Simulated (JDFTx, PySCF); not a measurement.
# GaPH6 at 3 levels of theory: results, times and hardware

The system is GaPH6 in a periodic box. A run at the G₀W₀@PBE0 level (8 atoms, 1×1×1 k mesh) took 59 s in PySCF, on 2 threads of an Arm Neoverse V1, building on an earlier run.

Cell: 8 atoms, edges of 14.000, 12.000 and 13.000 Å, angles of 90°. Single points, run with PySCF 2.14.0. Settings: Gaussian basis pob-tzvp-rev2 (all-electron); a 1×1×1 k mesh; no spin polarisation; integrals read from an earlier run. Hardware for each run: 2 threads of an Arm Neoverse V1.

| Method | Gap (eV) | Correlation energy (eV/atom) | Wall time | Notes |
| --- | --- | --- | --- | --- |
| RPA@PBE | – | −2.585 | 53 s | 14 frozen bands; time includes a second solve with a finite-size correction |
| G₀W₀@PBE0 | 12.76 | – | 59 s | 14 frozen bands |

No cost ratio is given, because of a start from an earlier run. The 12.76 eV of G₀W₀@PBE0 is a quasiparticle gap; its starting point has 8.14 eV.

The cell is the same as above. Single point with forces, computed with JDFTx 1.7.0 (patched build). Settings: plane waves to 1088 eV with PseudoDojo-SR-PBE-0.5-standard with smoothed tails; a 1×1×1 k mesh; no spin polarisation. PBE result: gap 5.46 eV, largest force 0.361 eV/Å.

The G₀W₀@PBE0 run was launched with `OMP_NUM_THREADS=2 python -u run.py > log`.

Each time is the wall time of a single run on a host shared with other jobs, which makes it rough. Gaps lie between the cell's highest filled and lowest empty level on the k mesh. The results hold for the settings shown, and need not be converged.
